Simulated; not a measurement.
# NaCu6 at 6 levels of theory: results, times and hardware

NaCu6 has 7 atoms, and is taken here with a charge of −1 and with spin multiplicity 1. A run at the RPA@PBE/def2-TZVPD level (323 basis functions) needed 39 s, on 4 threads of an Arm Neoverse V2, building on an earlier run. Every run below took under a minute.

Neighbour distances: Cu–Cu 2.38 to 2.61 Å, Na–Cu 2.79 to 2.96 Å. Single points, computed with an electronic-structure code. Settings: def2-TZVPD (323 functions); no search from other starts; started from an earlier run. Each one ran with 4 threads of an Arm Neoverse V2.
- PBE-D4 (also forces): 17 s; energy −10004.16961 hartree, HOMO–LUMO gap 1.07 eV
- r²SCAN-D4: 33 s; energy −10005.59462 hartree, HOMO–LUMO gap 1.23 eV
- HF: 25 s; energy −9995.48668 hartree, HOMO–LUMO gap 3.66 eV
- BHLYP-D4: 36 s; energy −10005.24993 hartree, HOMO–LUMO gap 2.75 eV
- PBE0-D4: 34 s; energy −10004.10035 hartree, HOMO–LUMO gap 2.03 eV
- RPA@PBE (55 frozen orbitals): 39 s; energy −9998.81476 hartree, correlation energy −3.66411 hartree

No ratio to PBE-D4 is drawn for the higher levels, since the runs differ in settings.

The RPA@PBE run was launched with `dft run in.yaml --threads 4 --pin off --events-out ev --progress --plain --max-ram 4787MiB`.

Each time is the wall time of a single run on a host shared with other jobs, which makes it rough. The program was a development build of December 2026, and later builds may differ in speed. Results belong to these settings; their convergence is not shown here.
